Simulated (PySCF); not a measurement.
C5H3F4P: results and run times by method

C5H3F4P (SMILES C=CC(F)=PC(F)=C(F)F) has 13 atoms, and is taken here as neutral and with spin multiplicity 1. An NMR calculation at the PBE0/pcSseg-1 level (192 basis functions) took 25 s in PySCF, on 1 thread of an Arm Neoverse V2.

Neighbour distances: C–P 1.70 to 1.83 Å, C–F 1.32 to 1.35 Å, C–C 1.33 to 1.43 Å, C–H 1.08 Å. NMR calculation with field gradients and a triplet excitation, run with PySCF 2.14.0 (with in-house routines). Settings: pcSseg-1 (192 functions); density fitting. PBE0 took 25 s on 1 thread of an Arm Neoverse V2. Result: mean C shielding 26.8 ppm, mean H shielding 25.30 ppm, HOMO–LUMO gap 4.13 eV.

Another geometry was used too. Neighbour distances: C–P 1.70 to 1.83 Å, C–F 1.32 to 1.34 Å, C–C 1.33 to 1.43 Å, C–H 1.08 Å. NMR calculation, computed with PySCF 2.14.0 (with in-house routines). Settings: pcSseg-1 (192 functions); density fitting. BHandHLYP took 42 s on 1 thread of an Arm Neoverse N1. Result: mean C shielding 24.9 ppm, mean H shielding 25.59 ppm, HOMO–LUMO gap 5.83 eV.

Times are wall-clock times, each measured once on a host shared with other jobs, which makes it rough. Results belong to these settings; their convergence is not shown here.
